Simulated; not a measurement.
# LaB12: results and run times by method

LaB12 has 13 atoms, and is taken here with a charge of −1 and with spin multiplicity 1. A run at the PBE0-D4/def2-TZVP level (412 basis functions) took 17 s, on 4 threads of an Arm Neoverse V2. Every run below took under a minute.

Neighbour distances: La–B 2.48 to 3.41 Å, B–B 1.56 to 1.91 Å. Single points, computed with an electronic-structure code. Settings: def2-TZVP (412 functions); no search from other starts; core potential. Each run used 4 threads of an Arm Neoverse V2.
- PBE-D4 (started from an earlier run): 9.5 s; energy −329.32653 hartree, HOMO–LUMO gap 0.47 eV
- r²SCAN-D4 (started from an earlier run): 20 s; energy −329.56913 hartree, HOMO–LUMO gap 0.61 eV
- PBE0-D4: 17 s; energy −329.33383 hartree, HOMO–LUMO gap 1.58 eV

No ratio to PBE-D4 is drawn for r²SCAN-D4 or PBE0-D4, because of different settings or a start from an earlier run.

The PBE0-D4 run was launched with `dft run in.yaml --threads 4 --pin off --events-out ev --progress --plain --max-ram 6963MiB`.

Times are wall-clock times, each measured once on a host shared with other jobs, which makes it rough. The times of the program are those of a development build of December 2026. Results belong to these settings; their convergence is not shown here.
